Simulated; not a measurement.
# What PBEsol and HSE06 cost for K8ZrNb7O24

The system is a supercell of composition K8ZrNb7O24 with a charge of −1 per cell. A run at the HSE06 level (40 atoms, 1×1×1 shifted k mesh) took 11 s, on one NVIDIA GB300 GPU and 8 threads of an Arm Neoverse V2. Every run below took under a minute.

Cell: 40 atoms, edges of 7.973 Å, angles of 90°, 12.67 Å³ per atom. Single point with forces, populations and analysis of states, run with an electronic-structure code. Settings: plane waves to 420 eV with PAW; a 1×1×1 shifted k mesh; no spin polarisation; symmetry off. HSE06 took 11 s on one NVIDIA GB300 GPU and 8 threads of an Arm Neoverse V2. Result: gap 4.28 eV, largest force 0.325 eV/Å.

Starting cell: 40 atoms, edges of 7.973 Å, angles of 90°, 12.67 Å³ per atom. Its atoms' positions may differ from those above. Relaxation of the atoms, computed with an electronic-structure code. Further output: populations. Settings: plane waves to 420 eV with PAW; a 1×1×1 shifted k mesh; no spin polarisation; symmetry off. PBEsol took 14 s on one NVIDIA GB300 GPU and 8 threads of an Arm Neoverse V2. Result: gap 2.84 eV.

The HSE06 run was launched with `dft run in.yaml --threads 8 --pin off --max-ram 118750MiB --runs-dir r --events-out ev --progress --plain --backend cuda --devices 0,`.

Times are wall-clock times, each measured once on a host shared with other jobs, which makes it rough. Other jobs may have used the GPU too. The program was a development build of December 2026, and later builds may differ in speed. Gaps lie between the cell's highest filled and lowest empty level on the k mesh. The 1×1×1 mesh is coarse, and a denser one would cost more. The results hold for the settings shown, and need not be converged.
